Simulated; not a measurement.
# CH9FOSi3: results and run times by method

CH9FOSi3 (SMILES CO[SiH2][SiH](F)[SiH3]) has 15 atoms, and is taken here as neutral and with spin multiplicity 1. A run at the CCSD(T)/def2-SVP level (141 basis functions) needed 22 s, on 2 threads of an Intel Xeon Platinum 8488C (Sapphire Rapids). Every run below took under a minute.

Neighbour distances include: Si–Si 2.35 to 2.36 Å, Si–F 1.65 Å, Si–O 1.67 Å, C–O 1.41 Å. Single points, computed with an electronic-structure code. Each run used 2 threads of an Intel Xeon Platinum 8488C (Sapphire Rapids).

| Method | Basis | Energy (hartree) | Correlation energy (hartree) | Wall time | Notes |
| --- | --- | --- | --- | --- | --- |
| MP2 | def2-TZVPP (345 functions) | −1085.44782 | −1.03011 | 12 s | 18 frozen orbitals |
| CCSD(T) | def2-SVP (141 functions) | −1084.73676 | −0.90328 | 22 s | 18 frozen orbitals |

No cost ratio is given, since the runs differ in settings.

Another geometry was used too. Neighbour distances include: Si–Si 2.31 to 2.32 Å, Si–F 1.64 Å, Si–O 1.62 Å, C–O 1.39 Å. Single point, computed with an electronic-structure code. Settings: def2-SVP (141 functions); no search from other starts. r²SCAN-D4 took 2.0 s on 2 threads of an Intel Xeon Platinum 8488C (Sapphire Rapids). Result: energy −1086.49182 hartree, HOMO–LUMO gap 4.71 eV.

The CCSD(T)/def2-SVP run was launched with `dft run input.yaml --threads 2 --pin off --max-ram 5220MiB --events-out events.jsonl --progress --plain --runs-dir runs`.

Each time is the wall time of a single run on a host shared with other jobs, which makes it rough. The times of the program are those of a development build of December 2026. Unless noted, its times include a search for a lower state from other starts. Results belong to these settings; their convergence is not shown here.
